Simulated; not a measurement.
# What r²SCAN and CCSD(T) cost for C3H4Br2

C3H4Br2 (SMILES BrC1CC1Br) has 9 atoms, and is taken here as neutral and with spin multiplicity 1. A run at the CCSD(T)/def2-SVP level (126 basis functions) finished in 20 s, on 2 threads of an Intel Xeon Platinum 8488C (Sapphire Rapids).

Neighbour distances: C–Br 1.93 Å, C–C 1.50 to 1.51 Å, C–H 1.10 Å. Single points, computed with an electronic-structure code. Each one ran with 2 threads of an Intel Xeon Platinum 8488C (Sapphire Rapids).

| Method | Basis | Energy (hartree) | Correlation energy (hartree) | Wall time | Notes |
| --- | --- | --- | --- | --- | --- |
| MP2 | def2-TZVPP (245 functions) | −5261.81674 | −1.05265 | 8.7 s | 21 frozen orbitals |
| CCSD(T) | def2-SVP (126 functions) | −5260.93364 | −0.92863 | 20 s | 21 frozen orbitals |

No ratio is drawn from the two times, since the runs differ in settings.

Another geometry was used too. Neighbour distances: C–Br 1.92 Å, C–C 1.50 Å, C–H 1.08 Å. Single point, computed with an electronic-structure code. Settings: def2-SVP (126 functions); no search from other starts. r²SCAN-D4 took 2.1 s on 2 threads of an Intel Xeon Platinum 8488C (Sapphire Rapids). Result: energy −5264.20416 hartree, HOMO–LUMO gap 5.07 eV.

The CCSD(T)/def2-SVP run was launched with `dft run input.yaml --threads 2 --pin off --max-ram 5220MiB --events-out events.jsonl --progress --plain --runs-dir runs`.

Times are wall-clock times, each measured once on a host shared with other jobs, which makes it rough. The program was a development build of December 2026, and later builds may differ in speed. Unless noted, its times include a search for a lower state from other starts. The results hold for the settings shown, and need not be converged.
